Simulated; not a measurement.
Timings for SnGeH6O2: r²SCAN and PBE0

SnGeH6O2 (SMILES [OH][GeH]([OH])[SnH3]) has 10 atoms, and is taken here as neutral and with spin multiplicity 3, which need not be its ground state. A run at the PBE0/def2-TZVPD level (244 basis functions) needed 82 s, on 2 threads of an Arm Neoverse V1. Every run below took under five minutes.

Neighbour distances include: Sn–Ge 2.60 Å, Ge–O 1.79 Å, Sn–H 1.71 Å, Ge–H 1.54 Å. Single point, run with an electronic-structure code. Settings: def2-TZVPD (244 functions); unrestricted; core potential. PBE0 took 82 s on 2 threads of an Arm Neoverse V1. Result: energy −2444.84698 hartree.

Another geometry was used too. Neighbour distances include: Sn–Ge 2.57 Å, Ge–O 1.74 to 1.75 Å, Sn–H 1.66 to 1.67 Å, Ge–H 1.51 Å. Single point, computed with an electronic-structure code. Settings: def2-SVP (116 functions); unrestricted; no search from other starts; core potential. r²SCAN-D4 took 8.4 s on 2 threads of an Arm Neoverse V1. Result: energy −2444.78548 hartree.

The PBE0/def2-TZVPD run was launched with:
    dft run input.yaml --threads 2 --pin off --max-ram 4350MiB --events-out events.jsonl --progress --plain --runs-dir runs

Each time is the wall time of a single run on a host shared with other jobs, which makes it rough. The times of the program are those of a development build of December 2026. Unless noted, its times include a search for a lower state from other starts. The results hold for the settings shown, and need not be converged.
